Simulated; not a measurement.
# Ge2H2 at 9 levels of theory: results, times and hardware

Ge2H2 has 4 atoms, and is taken here as neutral and with spin multiplicity 1. A run at the CCSD(T)/cc-pVTZ level (114 basis functions) took 18 s, on one NVIDIA H100 GPU and 2 threads of an AMD EPYC 7R13 (Zen 3).

Neighbour distances: Ge–Ge 2.41 Å, Ge–H 1.58 Å. Single points, run with an electronic-structure code. Settings: cc-pVTZ (114 functions); unrestricted.

| Method | Energy (hartree) | Correlation energy (hartree) | Wall time | Hardware | Notes |
| --- | --- | --- | --- | --- | --- |
| PBE | −4154.57877 | – | 26 s | 1 thread, AMD EPYC 7R13 (Zen 3) |  |
| r²SCAN | −4155.18893 | – | 91 s | 1 thread, AMD EPYC 7R13 (Zen 3) |  |
| HF | −4151.91896 | – | 21 s | 1 thread, AMD EPYC 7R13 (Zen 3) |  |
| B3LYP | −4155.30776 | – | 49 s | 1 thread, AMD EPYC 7R13 (Zen 3) |  |
| PBE0 | −4154.68172 | – | 50 s | 1 thread, AMD EPYC 7R13 (Zen 3) |  |
| ωB97M-V | −4154.96749 | – | 1.8 min | 1 thread, AMD EPYC 7R13 (Zen 3) |  |
| B2PLYP | −4154.37722 | – | 45 s | 1 thread, AMD EPYC 7R13 (Zen 3) | 28 frozen orbitals |
| RPA@PBE | −4152.24542 | −0.38808 | 35 s | 1 thread, AMD EPYC 7R13 (Zen 3) | 28 frozen orbitals |
| CCSD(T) | −4152.13359 | −0.21464 | 18 s | 1 × NVIDIA H100 + 2 threads, AMD EPYC 7R13 (Zen 3) | 28 frozen orbitals |

No ratio to PBE is drawn for the higher levels, because of different hardware or searches for a lower state. ⟨S²⟩ of the unrestricted determinant reaches 1.28, against 0.00 for a pure spin state. The T1 diagnostic reaches 0.058, so coupled cluster is less dependable here than usual.

The CCSD(T) run was launched with `dft run in.yaml --threads 2 --pin off --events-out ev --progress --plain --max-ram 16896MiB --backend cuda --devices 0, --max-vram 18GiB`.

Times are wall-clock times, each measured once on a host shared with other jobs, which makes it rough. Other jobs may have used the GPU too. The program was a development build of December 2026, and later builds may differ in speed. Unless noted, its times include a search for a lower state from other starts. Results belong to these settings; their convergence is not shown here.
